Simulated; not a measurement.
LiAsH: results and run times by method

LiAsH has 3 atoms, and is taken here as neutral and with spin multiplicity 4, which need not be its ground state. A run at the CCSD(T)/def2-QZVPP level (154 basis functions) took 30 s, on 1 thread of an Arm Neoverse V2. Every run below took under a minute.

Neighbour distances: Li–As 2.42 Å, As–H 1.54 Å. Single points, run with an electronic-structure code. Settings: def2-QZVPP (154 functions). Hardware for each run: 1 thread of an Arm Neoverse V2.

Method   Energy (hartree)  Correlation energy (hartree)  Wall time  Notes
BLYP     −2243.98162       –                             6.0 s      unrestricted
PBE      −2243.57468       –                             5.5 s      unrestricted
B97M-V   −2243.54127       –                             24 s       unrestricted
r²SCAN   −2243.91929       –                             14 s       unrestricted
HF       −2242.21752       –                             7.0 s      unrestricted
B3LYP    −2243.98603       –                             6.5 s      unrestricted
PBE0     −2243.64374       –                             6.5 s      unrestricted
ωB97M-V  −2243.78936       –                             20 s       unrestricted
B2PLYP   −2243.50417       –                             11 s       15 frozen orbitals; unrestricted
CCSD(T)  −2242.34934       −0.13817                      30 s       15 frozen orbitals; restricted open-shell

No ratio to PBE is drawn for the higher levels, because of different settings or searches for a lower state.

The CCSD(T) run was launched with:
    dft run in.yaml --threads 1 --pin off --events-out ev --progress --plain --max-ram 2393MiB

Times are wall-clock times, each measured once on a host shared with other jobs, which makes it rough. The times of the program are those of a development build of December 2026. Unless noted, its times include a search for a lower state from other starts. Results belong to these settings; their convergence is not shown here.
